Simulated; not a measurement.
# The cost of calculations on C5H3BrFN

C5H3BrFN (SMILES Fc1ccc(Br)cn1) has 11 atoms, and is taken here as neutral and with spin multiplicity 1. A run at the CCSD(T)/def2-SVP level (145 basis functions) took 44 s, on 4 threads of an Arm Neoverse V1. Every run below took under a minute.

Neighbour distances include: C–Br 1.88 Å, C–F 1.32 Å, C–N 1.31 to 1.33 Å, C–C 1.39 to 1.40 Å. Single points, computed with an electronic-structure code. Each one ran with 4 threads of an Arm Neoverse V1.
- MP2 (def2-TZVPP, 307 functions; 16 frozen orbitals): 11 s; energy −2919.00646 hartree, correlation energy −1.49054 hartree
- CCSD(T) (def2-SVP, 145 functions; 16 frozen orbitals): 44 s; energy −2918.08107 hartree, correlation energy −1.28039 hartree

No ratio is drawn from the two times, since the runs differ in settings.

Another geometry was used too. Neighbour distances include: C–Br 1.90 Å, C–F 1.33 Å, C–N 1.31 to 1.32 Å, C–C 1.38 to 1.39 Å. Single point, run with an electronic-structure code. Settings: def2-SVP (145 functions); no search from other starts. r²SCAN-D4 took 2.0 s on 4 threads of an Arm Neoverse V1. Result: energy −2920.32650 hartree.

The CCSD(T)/def2-SVP run was launched with `dft run input.yaml --threads 4 --pin off --max-ram 7830MiB --events-out events.jsonl --progress --plain --runs-dir runs`.

Times are wall-clock times, each measured once on a host shared with other jobs, which makes it rough. The times of the program are those of a development build of December 2026. Unless noted, its times include a search for a lower state from other starts. The results hold for the settings shown, and need not be converged.
